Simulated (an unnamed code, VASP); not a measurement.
# How long does HSE06 take for In2Ga2As4?

The system is an interface cell of composition In2Ga2As4. A run at the HSE06 level (8 atoms, 4×4×1 k mesh) took 41 min in VASP, with 1 MPI rank on an AMD EPYC (Zen 5).

Cell: 8 atoms, edges of 4.304, 4.304 and 11.315 Å, angles of 90°. Single points with forces and stress, computed with VASP 6.6.1. Settings: plane waves to 400 eV with PAW (As, Ga_d, In_d); no spin polarisation.
- PBEsol (6×6×2 mesh; also fields on a grid): 1.8 min with 1 MPI rank on an Intel Xeon; gap 0.23 eV, largest force 0.004 eV/Å
- HSE06 (4×4×1 mesh): 41 min with 1 MPI rank on an AMD EPYC (Zen 5); gap 0.32 eV, largest force 0.005 eV/Å

No ratio is drawn from the two times, since the runs differ in hardware and settings. The time of HSE06 includes a first step with PBE, which took 31 s.

Another structure of this composition: 8 atoms, edges of 4.002, 4.002 and 12.203 Å, angles of 90°. Single points with forces, populations and analysis of states, run with the unnamed code. Settings: a 4×4×1 k mesh; no spin polarisation. Hardware for each run: 7 threads of an Arm Neoverse V2.
- r²SCAN (plane waves to 500 eV with PAW): gap 0.45 eV, largest force 0.054 eV/Å
- HSE06 (plane waves to 420 eV with PAW): gap 0.82 eV, largest force 0.022 eV/Å

Each step of the HSE06 (VASP) run was launched with `mpirun -np 1 vasp_std > vasp.out`.

Each time is the wall time of a single run on a shared host, where other jobs can slow it. Gaps lie between the cell's highest filled and lowest empty level on the k mesh. The results hold for the settings shown, and need not be converged.
